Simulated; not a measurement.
# Timings for CH10BrNSi3: r²SCAN, CCSD(T) and more

CH10BrNSi3 (SMILES C[SiH2]N([SiH3])[SiH2]Br) has 16 atoms, and is taken here as neutral and with spin multiplicity 1. A run at the CCSD(T)/def2-SVP level (164 basis functions) needed 49 s, on 4 threads of an Arm Neoverse V1.

Neighbour distances include: Si–Br 2.24 Å, Si–N 1.74 to 1.77 Å, Si–C 1.87 Å, Si–H 1.49 Å. Single points, computed with an electronic-structure code. Each one ran with 4 threads of an Arm Neoverse V1.

| Method | Basis | Energy (hartree) | Correlation energy (hartree) | Wall time | Notes |
| --- | --- | --- | --- | --- | --- |
| MP2 | def2-TZVPP (376 functions) | −3538.60947 | −1.03852 | 14 s | 26 frozen orbitals |
| CCSD(T) | def2-SVP (164 functions) | −3537.77059 | −0.94145 | 49 s | 26 frozen orbitals |

No cost ratio is given, since the runs differ in settings.

Another geometry was used too. Neighbour distances include: Si–Br 2.20 Å, Si–N 1.72 to 1.75 Å, Si–C 1.89 Å, Si–H 1.45 to 1.47 Å. Single point, computed with an electronic-structure code. Settings: def2-SVP (164 functions); no search from other starts. r²SCAN-D4 took 2.5 s on 4 threads of an Arm Neoverse V1. Result: energy −3540.82420 hartree.

The CCSD(T)/def2-SVP run was launched with `dft run input.yaml --threads 4 --pin off --max-ram 7830MiB --events-out events.jsonl --progress --plain --runs-dir runs`.

Each time is the wall time of a single run on a host shared with other jobs, which makes it rough. The times of the program are those of a development build of December 2026. Unless noted, its times include a search for a lower state from other starts. The results hold for the settings shown, and need not be converged.
